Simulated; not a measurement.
# The cost of calculations on AlBSiAsH2

AlBSiAsH2 (SMILES [BH-]1=[Si]=[As][AlH]1) has 6 atoms, and is taken here with a charge of −1 and with spin multiplicity 1. A run at the CCSD(T)/def2-SVPD level (122 basis functions) took 11 s, on 2 threads of an Arm Neoverse V1.

Neighbour distances include: Si–As 2.35 Å, Al–As 2.36 Å, B–Si 1.97 Å, Al–B 2.03 Å. Single points, computed with an electronic-structure code. Each run used 2 threads of an Arm Neoverse V1.
- MP2 (def2-TZVPPD, 221 functions; 20 frozen orbitals): 6.6 s; energy −2791.48316 hartree, correlation energy −0.57258 hartree
- CCSD(T) (def2-SVPD, 122 functions; 20 frozen orbitals): 11 s; energy −2790.97613 hartree, correlation energy −0.55098 hartree

No cost ratio is given, since the runs differ in settings.

The CCSD(T)/def2-SVPD run was launched with `dft run input.yaml --threads 2 --pin off --max-ram 4350MiB --events-out events.jsonl --progress --plain --runs-dir runs`.

Times are wall-clock times, each measured once on a host shared with other jobs, which makes it rough. The times of the program are those of a development build of December 2026. Unless noted, its times include a search for a lower state from other starts. Results belong to these settings; their convergence is not shown here.
